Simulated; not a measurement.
# The cost of calculations on GaBSi2H4

GaBSi2H4 has 8 atoms, and is taken here as neutral and with spin multiplicity 1. A run at the r²SCAN-D4/def2-SVP level (102 basis functions) finished in 1.6 s, on 1 thread of an Intel Xeon 6975P-C (Granite Rapids).

Neighbour distances include: Ga–Si 2.53 Å, Si–Si 2.27 Å, B–Si 1.90 Å, Ga–H 1.87 Å. Single points, computed with an electronic-structure code. Each one ran with 1 thread of an Intel Xeon 6975P-C (Granite Rapids).
- r²SCAN-D4 (def2-SVP, 102 functions; no search from other starts): 1.6 s; energy −2530.44936 hartree, HOMO–LUMO gap 1.83 eV
- HF (STO-3G, 45 functions): 1.5 s; energy −2498.53094 hartree

No cost ratio is given, since the runs differ in settings.

The r²SCAN-D4/def2-SVP run was launched with `dft run input.yaml --threads 1 --pin off --max-ram 2610MiB --events-out events.jsonl --progress --plain --runs-dir runs`.

Times are wall-clock times, each measured once on a host shared with other jobs, which makes it rough. The program was a development build of December 2026, and later builds may differ in speed. Unless noted, its times include a search for a lower state from other starts. Results belong to these settings; their convergence is not shown here.
